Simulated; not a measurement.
# What PBEsol and HSE06 cost for In46Si2N48

The system is a supercell of composition In46Si2N48. A run at the HSE06 level (96 atoms, 1×1×1 shifted k mesh) finished in 73 s, on one NVIDIA H100 GPU and 4 threads of an AMD EPYC 7R13 (Zen 3). Every run below took under five minutes.

Cell: 96 atoms, edges of 10.611, 12.252 and 11.428 Å, angles of 90°, 15.48 Å³ per atom. Single point with forces, populations, fields on a grid and analysis of states, computed with an electronic-structure code. Settings: plane waves to 420 eV with PAW; a 1×1×1 shifted k mesh; no spin polarisation; symmetry off. HSE06 took 73 s on one NVIDIA H100 GPU and 4 threads of an AMD EPYC 7R13 (Zen 3). Result: gap 1.17 eV, largest force 0.075 eV/Å.

At one k point in this cell, the results of HSE06 may be off.

Starting cell: 96 atoms, edges of 10.611, 12.252 and 11.428 Å, angles of 90°, 15.48 Å³ per atom. Its atoms' positions may differ from those above. Relaxation of the atoms, run with an electronic-structure code. Further output: populations. Settings: plane waves to 420 eV with PAW; a 1×1×1 shifted k mesh; no spin polarisation; symmetry off. PBEsol took 17 s on one NVIDIA H100 GPU and 4 threads of an AMD EPYC 7R13 (Zen 3). Result: gap 0.87 eV.

The HSE06 run was launched with `dft run in.yaml --threads 4 --pin off --max-ram 38950MiB --runs-dir r --events-out ev --progress --plain --backend cuda --devices 0, --max-vram 37GiB`.

Times are wall-clock times, each measured once on a shared host, where other jobs can slow it. Other jobs may have used the GPU too. The times of the program are those of a development build of December 2026. Gaps lie between the cell's highest filled and lowest empty level on the k mesh. The results hold for the settings shown, and need not be converged.
